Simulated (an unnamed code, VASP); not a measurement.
# The cost of calculations on MoSi2

The system is a crystal of composition MoSi2. A relaxation of cell and atoms at the r²SCAN+rVV10 level (6 atoms, 4×4×4 k mesh) took 11 min in VASP, with 1 MPI rank on an Intel Xeon Platinum 8559C (Emerald Rapids).

Starting cell: 6 atoms, space group Pn-3m, edges of 5.343 Å, angles of 90°, 25.42 Å³ per atom. Relaxation of cell and atoms, computed with VASP 6.6.1. Settings: plane waves to 600 eV with PAW (Mo_sv, Si); a 4×4×4 k mesh; no spin polarisation. r²SCAN+rVV10 took 11 min with 1 MPI rank on an Intel Xeon Platinum 8559C (Emerald Rapids). Result: relaxed volume 25.89 Å³/atom, no gap.

The time of r²SCAN+rVV10 includes a first step with PBE, which took 21 s.

Starting cell: 6 atoms, space group P1, edges of 5.256, 5.389 and 5.324 Å, angles of 89.7°, 89.9° and 90.1°, 25.13 Å³ per atom. Relaxation of cell and atoms, run with the unnamed code. Settings: plane waves to 420 eV with PAW; a 4×4×4 k mesh; no spin polarisation; PBEsol. Result: relaxed volume 16.58 Å³/atom, no gap.

Each step of the r²SCAN+rVV10 run was launched with `mpirun -np 1 vasp_std > vasp.out`.

Times are wall-clock times, each measured once on a host shared with other jobs, which makes it rough. The results hold for the settings shown, and need not be converged.
